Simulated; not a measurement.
# CH3GaSe at 2 levels of theory: results, times and hardware

CH3GaSe has 6 atoms, and is taken here with a charge of −1 and with spin multiplicity 2. A run at the MP2/cc-pVDZ level (83 basis functions) needed 4.0 s, on 2 threads of an AMD EPYC 9B14. Every run below took under a minute.

Neighbour distances include: Ga–Se 2.28 Å, C–Se 2.04 Å, Ga–C 1.93 Å, Ga–H 1.53 Å. Single point with forces, computed with an electronic-structure code. Settings: cc-pVDZ (83 functions); restricted open-shell; density fitting. MP2 (19 frozen orbitals) took 4.0 s on 2 threads of an AMD EPYC 9B14. Result: energy −4362.95524 hartree, correlation energy −0.36698 hartree.

Another geometry was used too. Neighbour distances include: Ga–Se 2.19 Å, C–Se 2.05 Å, Ga–C 1.96 Å, Ga–H 1.53 Å. The geometry need not be a minimum. Single point, run with an electronic-structure code. Settings: def2-TZVP (145 functions); restricted open-shell. HSE06 took 17 s on 2 threads of an AMD EPYC 9B14. Result: energy −4365.72125 hartree.

The MP2/cc-pVDZ run was launched with `dft run in.yaml --threads 2 --pin off --events-out ev --progress --plain --max-ram 4352MiB`.

Times are wall-clock times, each measured once on a shared host, where other jobs can slow it. The program was a development build of December 2026, and later builds may differ in speed. Unless noted, its times include a search for a lower state from other starts. Results belong to these settings; their convergence is not shown here.
